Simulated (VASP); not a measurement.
# Ru4Si3: results and run times by method

The system is a crystal of composition Ru4Si3. A run at the r²SCAN level (7 atoms, 12×12×4 k mesh) needed 12 min in VASP, with 1 MPI rank on an Intel Xeon.

Cell: 7 atoms, space group P-3m1, edges of 2.886, 2.886 and 13.095 Å, angles of 90°, 90° and 120°, 13.49 Å³ per atom. Single points with forces, stress and fields on a grid, run with VASP 6.6.1. Settings: a 12×12×4 k mesh; no spin polarisation. Each one ran with 1 MPI rank on an Intel Xeon.

| Method | Basis | Gap (eV) | Pressure (GPa) | Largest force (eV/Å) | Wall time |
| --- | --- | --- | --- | --- | --- |
| PBE | PAW (Ru_pv, Si), 500 eV | none | 0.1 | 0.034 | 3.0 min |
| r²SCAN | PAW (Ru_pv, Si), 550 eV | none | −4.3 | 0.184 | 12 min |

No ratio is drawn from the two times, since the runs differ in settings. The time of r²SCAN includes a first step with PBE, which took 2.6 min.

Each step of the r²SCAN run was launched with `mpirun -np 1 vasp_std > vasp.out`.

Each time is the wall time of a single run on a host shared with other jobs, which makes it rough. Results belong to these settings; their convergence is not shown here.
